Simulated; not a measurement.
# C5H4ClNS: results and run times by method

C5H4ClNS (SMILES ClC=Cc1ccns1) has 12 atoms, and is taken here as neutral and with spin multiplicity 1. A run at the r²SCAN-D4/def2-SVP level (140 basis functions) finished in 2.1 s, on 4 threads of an Arm Neoverse V1. Every run below took under ten seconds.

Neighbour distances include: C–Cl 1.71 Å, N–S 1.62 Å, C–S 1.73 Å, C–N 1.31 Å. Single points, computed with an electronic-structure code. Hardware for each run: 4 threads of an Arm Neoverse V1.

| Method | Basis | Energy (hartree) | Wall time | Notes |
| --- | --- | --- | --- | --- |
| r²SCAN-D4 | def2-SVP (140 functions) | −1105.39844 | 2.1 s | no search from other starts |
| HF | STO-3G (52 functions) | −1090.77811 | 0.22 s |  |

No ratio is drawn from the two times, since the runs differ in settings.

The r²SCAN-D4/def2-SVP run was launched with `dft run input.yaml --threads 4 --pin off --max-ram 7830MiB --events-out events.jsonl --progress --plain --runs-dir runs`.

Each time is the wall time of a single run on a host shared with other jobs, which makes it rough. The times of the program are those of a development build of December 2026. Unless noted, its times include a search for a lower state from other starts. The results hold for the settings shown, and need not be converged.
